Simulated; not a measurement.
# Pb3Se3: results and run times by method

Pb3Se3 has 6 atoms, and is taken here as neutral and with spin multiplicity 5, which need not be its ground state. A run at the MP2/def2-TZVP level (294 basis functions) took 71 s, on 4 threads of an Arm Neoverse V2, building on an earlier run.

Neighbour distances: Pb–Pb 3.49 Å, Pb–Se 2.82 to 2.92 Å. Single points, computed with an electronic-structure code. Settings: def2-TZVP (294 functions); unrestricted; no search from other starts; core potential; started from an earlier run. Each run used 4 threads of an Arm Neoverse V2.
- PBE-D4: 16 s; energy −7782.50723 hartree
- r²SCAN-D4: 41 s; energy −7783.70722 hartree
- LC-ωPBE: 45 s; energy −7782.49782 hartree
- PBE0-D4: 31 s; energy −7782.62330 hartree
- MP2 (39 frozen orbitals): 71 s; energy −7777.16271 hartree, correlation energy −1.95905 hartree

No ratio to PBE-D4 is drawn for the higher levels, because of a start from an earlier run.

The MP2 run was launched with `dft run in.yaml --threads 4 --pin off --events-out ev --progress --plain --max-ram 6963MiB`.

Each time is the wall time of a single run on a shared host, where other jobs can slow it. The times of the program are those of a development build of December 2026. The results hold for the settings shown, and need not be converged.
